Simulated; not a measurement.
What PBE and CCSD(T) cost for SnH4O2

SnH4O2 has 7 atoms, and is taken here as neutral and with spin multiplicity 1. A run at the CCSD(T)/def2-TZVPP level (168 basis functions) needed 18 s, on 4 threads of an Intel Xeon Platinum 8375C (Ice Lake). Every run below took under a minute.

Neighbour distances: Sn–O 2.00 Å, O–O 1.44 Å, Sn–H 1.70 Å, O–H 0.96 Å. The geometry need not be a minimum. Single points, computed with an electronic-structure code. Settings: core potential. Hardware for each run: 4 threads of an Intel Xeon Platinum 8375C (Ice Lake).

Method     Basis                       Energy (hartree)  Correlation energy (hartree)  HOMO–LUMO gap (eV)  Wall time  Notes
BLYP-D4    def2-TZVPP (168 functions)  −367.04211        –                             –                   0.80 s
PBE-D4     def2-TZVPP (168 functions)  −366.95099        –                             –                   0.70 s
B97M-V     def2-TZVPP (168 functions)  −367.06859        –                             –                   2.4 s
r²SCAN-D4  def2-TZVPP (168 functions)  −367.11548        –                             –                   1.2 s
B3LYP-D4   def2-TZVPP (168 functions)  −367.19291        –                             –                   0.95 s
PBE0-D4    def2-TZVPP (168 functions)  −366.95244        –                             6.68                0.95 s
ωB97M-V    def2-TZVPP (168 functions)  −367.00617        –                             –                   2.5 s
B2PLYP     def2-TZVPP (168 functions)  −366.79816        –                             –                   1.8 s      6 frozen orbitals
MP2        def2-QZVPP (316 functions)  −366.43071        −1.07271                      –                   4.9 s      6 frozen orbitals
RPA@PBE    def2-TZVPP (168 functions)  −366.54692        −1.25087                      –                   1.8 s      6 frozen orbitals
CCSD(T)    def2-TZVPP (168 functions)  −366.21115        −0.86248                      –                   18 s       6 frozen orbitals

With matching settings and hardware, B2PLYP/def2-TZVPP took about 0.75 times as long as B97M-V/def2-TZVPP, RPA@PBE/def2-TZVPP about 0.73 times and CCSD(T)/def2-TZVPP about 7.3 times. A ratio under one can come from fewer iterations or a quieter host. No ratio to B97M-V/def2-TZVPP is drawn for B3LYP-D4/def2-TZVPP, PBE0-D4/def2-TZVPP or MP2/def2-QZVPP, because of different settings or a very short run.

The CCSD(T)/def2-TZVPP run was launched with:
    dft run in.yaml --threads 4 --pin off --events-out ev --progress --plain --max-ram 9574MiB

Each time is the wall time of a single run on a host shared with other jobs, which makes it rough. The program was a development build of December 2026, and later builds may differ in speed. Unless noted, its times include a search for a lower state from other starts. Results belong to these settings; their convergence is not shown here.
